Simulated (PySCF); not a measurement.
# C5H5F4N at 2 levels of theory: results, times and hardware

C5H5F4N (SMILES CC(F)C(C#N)C(F)(F)F) has 15 atoms, and is taken here as neutral and with spin multiplicity 1. An NMR calculation at the PBE0/pcSseg-1 level (195 basis functions) finished in 73 s in PySCF, on 1 thread of an AMD EPYC.

Neighbour distances: C–F 1.34 to 1.38 Å, C–N 1.14 Å, C–C 1.45 to 1.55 Å, C–H 1.09 to 1.10 Å. NMR calculations, run with PySCF 2.14.0 (with in-house routines). Settings: density fitting.

| Method | Basis | Mean C shielding (ppm) | Mean H shielding (ppm) | HOMO–LUMO gap (eV) | Wall time | Hardware |
| --- | --- | --- | --- | --- | --- | --- |
| BLYP | def2-SVP (165 functions) | 111.7 | 29.17 | 7.48 | 26 s | 1 thread, Arm Neoverse V2 |
| PBE0 | pcSseg-1 (195 functions) | 105.7 | 28.81 | 10.09 | 73 s | 1 thread, AMD EPYC |

No cost ratio is given, since the runs differ in hardware and settings.

Each time is the wall time of a single run on a host shared with other jobs, which makes it rough. Results belong to these settings; their convergence is not shown here.
